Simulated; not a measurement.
# K4Mg3ZnF12 at 2 levels of theory: results, times and hardware

The system is a periodic cell of composition K4Mg3ZnF12. A run at the HSE06 level (40 atoms, 1×1×1 shifted k mesh) took 70 s, on 7 threads of an Arm Neoverse V2. Every run below took under five minutes.

Cell: 40 atoms, edges of 8.015 Å, angles of 90°, 12.87 Å³ per atom. Single point with forces, populations and analysis of states, run with an electronic-structure code. Settings: plane waves to 420 eV with PAW; a 1×1×1 shifted k mesh; no spin polarisation; symmetry off. HSE06 took 70 s on 7 threads of an Arm Neoverse V2. Result: gap 8.94 eV, largest force 0.092 eV/Å.

Starting cell: 40 atoms, edges of 8.013 Å, angles of 90°, 12.86 Å³ per atom. Relaxation of the atoms and part of the cell, run with an electronic-structure code. Further output: populations. Settings: plane waves to 420 eV with PAW; a 1×1×1 shifted k mesh; no spin polarisation; symmetry off. PBEsol took 19 s on 7 threads of an Arm Neoverse V2. Result: relaxed volume 12.87 Å³/atom, gap 6.27 eV.

The HSE06 run was launched with `dft run in.yaml --threads 7 --pin off --max-ram 13300MiB --runs-dir r --events-out ev --progress --plain`.

Times are wall-clock times, each measured once on a shared host, where other jobs can slow it. The program was a development build of December 2026, and later builds may differ in speed. Gaps are read on the k mesh, which can miss the band edges. The 1×1×1 mesh is coarse, and a denser one would cost more. The results hold for the settings shown, and need not be converged.
